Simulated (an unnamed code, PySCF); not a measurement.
# C5H4O3 at 4 levels of theory: results, times and hardware

C5H4O3 (SMILES C=Cc1coc(=O)o1) has 12 atoms, and is taken here as neutral and with spin multiplicity 1. A run at the CCSD(T)/def2-SVP level (132 basis functions) took 17 s in the unnamed code, on 2 threads of an Intel Xeon 6975P-C (Granite Rapids).

Neighbour distances: C–O 1.18 to 1.37 Å, C–C 1.34 to 1.44 Å, C–H 1.09 Å. Single points, computed with the unnamed code. Each one ran with 2 threads of an Intel Xeon 6975P-C (Granite Rapids).

| Method | Basis | Energy (hartree) | Correlation energy (hartree) | Wall time | Notes |
| --- | --- | --- | --- | --- | --- |
| MP2 | def2-TZVPP (304 functions) | −417.85567 | −1.45856 | 8.1 s | 8 frozen orbitals |
| CCSD(T) | def2-SVP (132 functions) | −417.16400 | −1.25702 | 17 s | 8 frozen orbitals |

No ratio is drawn from the two times, since the runs differ in settings.

Another geometry was used too. Neighbour distances: C–O 1.19 to 1.38 Å, C–C 1.33 to 1.44 Å, C–H 1.07 to 1.08 Å. TDDFT calculation with polarisability, run with PySCF 2.14.0 (with in-house routines). Settings: def2-SVPD (201 functions); density fitting; PBE0 (6 singlets and 2 triplets). Result: lowest singlet excitation 5.24 eV, HOMO–LUMO gap 5.51 eV.

Neighbour distances: C–O 1.19 to 1.38 Å, C–C 1.33 to 1.44 Å, C–H 1.07 to 1.08 Å. Single point, computed with the unnamed code. Settings: def2-SVP (132 functions); no search from other starts. r²SCAN-D4 took 1.4 s on 2 threads of an Intel Xeon 6975P-C (Granite Rapids). Result: energy −418.04695 hartree, HOMO–LUMO gap 3.60 eV.

The CCSD(T)/def2-SVP run was launched with `dft run input.yaml --threads 2 --pin off --max-ram 5220MiB --events-out events.jsonl --progress --plain --runs-dir runs`.

Each time is the wall time of a single run on a shared host, where other jobs can slow it. The unnamed code was a development build of December 2026, and later builds may differ in speed. Unless noted, its times include a search for a lower state from other starts. The results hold for the settings shown, and need not be converged.
